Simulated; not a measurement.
# How long does CCSD(T) take for GePNH3F?

GePNH3F (SMILES [F][Ge-]1[NH2+][PH]1) has 7 atoms, and is taken here as neutral and with spin multiplicity 1. A run at the CCSD(T)/def2-TZVP level (165 basis functions) needed 17 s, on 2 threads of an Intel Xeon 6975P-C (Granite Rapids). Every run below took under a minute.

Neighbour distances include: Ge–P 2.38 Å, Ge–F 1.84 Å, Ge–N 2.26 Å, P–N 1.81 Å. Single points, computed with an electronic-structure code. Hardware for each run: 2 threads of an Intel Xeon 6975P-C (Granite Rapids).

| Method | Basis | Energy (hartree) | HOMO–LUMO gap (eV) | Wall time | Notes |
| --- | --- | --- | --- | --- | --- |
| r²SCAN-D4 | def2-SVP (93 functions) | −2574.19983 | 3.81 | 0.84 s | no search from other starts |
| HF | STO-3G (40 functions) | −2542.16239 | – | 0.14 s |  |

No cost ratio is given, since the runs differ in settings.

Another geometry was used too. Neighbour distances include: Ge–P 2.42 Å, Ge–F 1.78 Å, Ge–N 2.10 Å, P–N 1.84 Å. Single point, computed with an electronic-structure code. Settings: def2-TZVP (165 functions). CCSD(T) (16 frozen orbitals) took 17 s on 2 threads of an Intel Xeon 6975P-C (Granite Rapids). Result: energy −2572.75684 hartree, correlation energy −0.90182 hartree.

The CCSD(T)/def2-TZVP run was launched with `dft run input.yaml --threads 2 --pin off --max-ram 4350MiB --events-out events.jsonl --progress --plain --runs-dir runs`.

Times are wall-clock times, each measured once on a host shared with other jobs, which makes it rough. The program was a development build of December 2026, and later builds may differ in speed. Unless noted, its times include a search for a lower state from other starts. The results hold for the settings shown, and need not be converged.
